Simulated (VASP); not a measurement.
The cost of calculations on VSi16C15

The system is a supercell of composition VSi16C15 with a charge of +1 per cell. A run at the r²SCAN level (32 atoms, 4×4×2 k mesh) finished in 22 min in VASP, with 1 MPI rank on an AMD EPYC (Zen 5).

Cell: 32 atoms, edges of 6.152, 6.152 and 10.096 Å, angles of 90°, 90° and 120°, 10.34 Å³ per atom. Single points with forces and stress, run with VASP 6.6.1. Settings: a 4×4×2 k mesh; no spin polarisation.

Method  Basis                      Largest force (eV/Å)  Wall time  Hardware                       Notes
PBE     PAW (C, Si, V_sv), 520 eV  0.058                 11 min     1 MPI rank, virtual AMD Turin  also fields on a grid
r²SCAN  PAW (C, Si, V_sv), 580 eV  0.244                 22 min     1 MPI rank, AMD EPYC (Zen 5)   also field gradients

No ratio is drawn from the two times, since the runs differ in hardware and settings. The time of r²SCAN includes a first step with PBE, which took 6.1 min. A busy host probably lengthened the run of PBE.

Each step of the r²SCAN run was launched with:
    mpirun -np 1 vasp_std > vasp.out

Times are wall-clock times, each measured once on a host shared with other jobs, which makes it rough. Results belong to these settings; their convergence is not shown here.
